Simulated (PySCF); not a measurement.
# C8H12O: results and run times by method

C8H12O (SMILES CC(=O)C1CC12CC2C) has 21 atoms, and is taken here as neutral and with spin multiplicity 1. A run at the B3LYP/def2-SVP level (186 basis functions) finished in 13 s in PySCF, on 1 thread of an Intel Xeon Platinum 8581C (Emerald Rapids).

Neighbour distances: C–O 1.21 Å, C–C 1.47 to 1.52 Å, C–H 1.08 to 1.09 Å. NMR calculation, computed with PySCF 2.14.0 (with in-house routines). Settings: pcSseg-1 (213 functions); density fitting. B97-2 took 35 s on 1 thread of an Intel Xeon Platinum 8581C (Emerald Rapids). Result: mean C shielding 140.4 ppm, mean H shielding 30.42 ppm, HOMO–LUMO gap 6.34 eV.

The geometry is the same as above. Single point, run with PySCF 2.14.0 (with in-house routines). Settings: def2-SVP (186 functions); density fitting. B3LYP took 13 s on 1 thread of an Intel Xeon Platinum 8581C (Emerald Rapids). Result: energy −386.95131 hartree, HOMO–LUMO gap 6.20 eV, dipole 3.17 D.

Times are wall-clock times, each measured once on a shared host, where other jobs can slow it. Results belong to these settings; their convergence is not shown here.
